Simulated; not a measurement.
# The cost of calculations on Be5Te5

The system is an interface cell of composition Be5Te5. A relaxation of the atoms and part of the cell at the r²SCAN level (10 atoms, 9×9×2 k mesh) took 1.7 min, on 2 threads of an AMD EPYC 7R13 (Zen 3). Every run below took under five minutes.

Starting cell: 10 atoms, edges of 4.000, 4.000 and 16.332 Å, angles of 90°, 90° and 120°. Relaxation of the atoms and part of the cell, computed with an electronic-structure code. Further output: fields on a grid. Settings: plane waves to 500 eV with PAW (an earlier set); a 9×9×2 k mesh; no spin polarisation. r²SCAN took 1.7 min on 2 threads of an AMD EPYC 7R13 (Zen 3). Result: gap 2.54 eV.

Another structure of this composition, at the start: 10 atoms, edges of 4.005, 4.005 and 16.352 Å, angles of 90°, 90° and 120°. Relaxation of the atoms and part of the cell, computed with an electronic-structure code. Further output: fields on a grid. Settings: plane waves to 600 eV with PAW (an earlier set); a 9×9×2 k mesh; no spin polarisation. PBE took 88 s on 2 threads of an AMD EPYC 7R13 (Zen 3). Result: gap 2.19 eV.

The r²SCAN run was launched with `dft run input.yaml --threads 2 --pin off --max-ram 22528MiB --backend cpu --events-out ev --progress --plain --runs-dir out`.

Times are wall-clock times, each measured once on a shared host, where other jobs can slow it. The program was a development build of December 2026, and later builds may differ in speed. Gaps lie between the cell's highest filled and lowest empty level on the k mesh. The results hold for the settings shown, and need not be converged.
